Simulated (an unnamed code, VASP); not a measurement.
# Timings for Y3Sc: PBE and r²SCAN

The system is a crystal of composition Y3Sc. A run at the r²SCAN level (4 atoms, 5×5×5 k mesh) finished in 2.3 min in VASP, with 1 MPI rank on an AMD EPYC (Zen 5).

Starting cell: 4 atoms, space group Pm-3m, edges of 4.598 Å, angles of 90°, 24.30 Å³ per atom. Relaxation of cell and atoms, computed with the unnamed code. Settings: plane waves to 420 eV with PAW; a 4×4×4 k mesh; no spin polarisation; PBE. Result: relaxed volume 30.45 Å³/atom, no gap.

Another cell: 4 atoms, space group Pm-3m, edges of 4.989 Å, angles of 90°, 31.04 Å³ per atom. Single point, computed with VASP 6.6.1. Settings: plane waves to 550 eV with PAW (Sc_sv, Y_sv); a 5×5×5 k mesh; no spin polarisation. r²SCAN took 2.3 min with 1 MPI rank on an AMD EPYC (Zen 5). Result: no gap, pressure 0.0 GPa.

The time of r²SCAN includes a first step with PBE, which took 37 s.

Each step of the r²SCAN run was launched with `mpirun -np 1 vasp_std > vasp.out`.

Times are wall-clock times, each measured once on a host shared with other jobs, which makes it rough. The unnamed code was a development build of December 2026. The results hold for the settings shown, and need not be converged.
